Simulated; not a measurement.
# CH6Si2 at 11 levels of theory: results, times and hardware

CH6Si2 has 9 atoms, and is taken here as neutral and with spin multiplicity 1. A run at the CCSD(T)/def2-TZVPP level (199 basis functions) needed 20 s, on 4 threads of an Arm Neoverse V2. Every run below took under a minute.

Neighbour distances: Si–Si 2.32 Å, Si–C 1.71 Å, Si–H 1.48 to 1.49 Å, C–H 1.08 Å. The geometry need not be a minimum. Single points, run with an electronic-structure code. Hardware for each run: 4 threads of an Arm Neoverse V2.

| Method | Basis | Energy (hartree) | Correlation energy (hartree) | HOMO–LUMO gap (eV) | Wall time | Notes |
| --- | --- | --- | --- | --- | --- | --- |
| LDA | def2-TZVPP (199 functions) | −617.93629 | – | – | 0.70 s |  |
| PBE-D4 | def2-TZVPP (199 functions) | −620.31532 | – | – | 1.1 s |  |
| B97M-V | def2-TZVPP (199 functions) | −620.52602 | – | – | 4.4 s |  |
| r²SCAN-D4 | def2-TZVPP (199 functions) | −620.59175 | – | – | 2.2 s |  |
| B3LYP-D4 | def2-TZVPP (199 functions) | −620.73310 | – | – | 1.4 s |  |
| PBE0-D4 | def2-TZVPP (199 functions) | −620.37769 | – | 5.08 | 1.5 s |  |
| ωB97M-V | def2-TZVPP (199 functions) | −620.59010 | – | – | 4.3 s |  |
| PBE-QIDH | def2-TZVPP (199 functions) | −620.19209 | – | – | 2.9 s | 11 frozen orbitals |
| MP2 | def2-QZVPP (377 functions) | −619.66308 | −0.44677 | – | 9.5 s | 11 frozen orbitals |
| RPA@PBE | def2-TZVPP (199 functions) | −619.94085 | −0.78747 | – | 3.2 s | 11 frozen orbitals |
| CCSD(T) | def2-TZVPP (199 functions) | −619.68520 | −0.48862 | – | 20 s | 11 frozen orbitals |

At the same numerical settings on the same kind of machine, PBE-QIDH/def2-TZVPP took about 2.6 times as long as PBE-D4/def2-TZVPP, RPA@PBE/def2-TZVPP about 2.9 times and CCSD(T)/def2-TZVPP about 18 times. No ratio to PBE-D4/def2-TZVPP is drawn for MP2/def2-QZVPP, since the runs differ in settings.

The CCSD(T)/def2-TZVPP run was launched with `dft run in.yaml --threads 4 --pin off --events-out ev --progress --plain --max-ram 9574MiB`.

Each time is the wall time of a single run on a shared host, where other jobs can slow it. The program was a development build of December 2026, and later builds may differ in speed. Unless noted, its times include a search for a lower state from other starts. The results hold for the settings shown, and need not be converged.
